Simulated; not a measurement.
# The cost of calculations on C3H7FOSi2

C3H7FOSi2 (SMILES FCC1=C[SiH2]O[SiH2]1) has 14 atoms, and is taken here as neutral and with spin multiplicity 1. A run at the CCSD(T)/def2-SVP level (141 basis functions) needed 22 s, on 4 threads of an Arm Neoverse V1.

Neighbour distances include: Si–O 1.68 Å, Si–C 1.88 to 1.90 Å, C–F 1.39 Å, C–C 1.35 to 1.49 Å. Single points, computed with an electronic-structure code. Each one ran with 4 threads of an Arm Neoverse V1.

| Method | Basis | Energy (hartree) | Correlation energy (hartree) | Wall time | Notes |
| --- | --- | --- | --- | --- | --- |
| MP2 | def2-TZVPP (337 functions) | −871.26500 | −1.19743 | 10 s | 15 frozen orbitals |
| CCSD(T) | def2-SVP (141 functions) | −870.54199 | −1.03773 | 22 s | 15 frozen orbitals |

No cost ratio is given, since the runs differ in settings.

Another geometry was used too. Neighbour distances include: Si–O 1.64 Å, Si–C 1.89 to 1.90 Å, C–F 1.38 Å, C–C 1.34 to 1.49 Å. Single point, run with an electronic-structure code. Settings: def2-SVP (141 functions); no search from other starts. r²SCAN-D4 took 2.2 s on 4 threads of an Arm Neoverse V1. Result: energy −872.02436 hartree.

The CCSD(T)/def2-SVP run was launched with `dft run input.yaml --threads 4 --pin off --max-ram 7830MiB --events-out events.jsonl --progress --plain --runs-dir runs`.

Each time is the wall time of a single run on a shared host, where other jobs can slow it. The times of the program are those of a development build of December 2026. Unless noted, its times include a search for a lower state from other starts. Results belong to these settings; their convergence is not shown here.
